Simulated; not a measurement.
# CH4AlBCl: results and run times by method

CH4AlBCl (SMILES B[CH2][Al+][Cl]) has 8 atoms, and is taken here with a charge of +1 and with spin multiplicity 1. A run at the CCSD(T)/def2-TZVP level (160 basis functions) finished in 21 s, on 2 threads of an Intel Xeon Platinum 8259CL (Cascade Lake).

Neighbour distances include: Al–Cl 2.02 Å, Al–C 1.89 Å, B–C 1.58 Å, C–H 1.11 Å. Single points, run with an electronic-structure code. Each run used 2 threads of an Intel Xeon Platinum 8259CL (Cascade Lake).
- PBE0 (def2-TZVPD, 199 functions; also forces): 5.4 s; energy −767.44044 hartree, HOMO–LUMO gap 6.36 eV
- CCSD(T) (def2-TZVP, 160 functions; 12 frozen orbitals): 21 s; energy −766.69737 hartree, correlation energy −0.56384 hartree

No ratio is drawn from the two times, since the runs differ in settings.

The CCSD(T)/def2-TZVP run was launched with `dft run input.yaml --threads 2 --pin off --max-ram 4350MiB --events-out events.jsonl --progress --plain --runs-dir runs`.

Each time is the wall time of a single run on a host shared with other jobs, which makes it rough. The program was a development build of December 2026, and later builds may differ in speed. Unless noted, its times include a search for a lower state from other starts. The results hold for the settings shown, and need not be converged.
